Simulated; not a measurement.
# Timings for CH3BClGa: PBE0 and CCSD(T)

CH3BClGa (SMILES ClB[CH2][Ga]) has 7 atoms, and is taken here as neutral and with spin multiplicity 1. A run at the CCSD(T)/def2-TZVP level (165 basis functions) took 56 s, on 2 threads of an Arm Neoverse V1.

Neighbour distances include: Ga–C 2.19 Å, B–Cl 1.84 Å, B–C 1.48 Å, C–H 1.10 to 1.11 Å. Single points, run with an electronic-structure code. Hardware for each run: 2 threads of an Arm Neoverse V1.

| Method | Basis | Energy (hartree) | Correlation energy (hartree) | HOMO–LUMO gap (eV) | Dipole (D) | Wall time | Notes |
| --- | --- | --- | --- | --- | --- | --- | --- |
| PBE0 | def2-TZVPD (201 functions) | −2449.39839 | – | 4.58 | 1.82 | 7.8 s | also forces |
| CCSD(T) | def2-TZVP (165 functions) | −2447.83899 | −0.72488 | – | – | 56 s | 16 frozen orbitals |

No cost ratio is given, since the runs differ in settings.

The CCSD(T)/def2-TZVP run was launched with `dft run input.yaml --threads 2 --pin off --max-ram 4350MiB --events-out events.jsonl --progress --plain --runs-dir runs`.

Times are wall-clock times, each measured once on a shared host, where other jobs can slow it. The times of the program are those of a development build of December 2026. Unless noted, its times include a search for a lower state from other starts. Results belong to these settings; their convergence is not shown here.
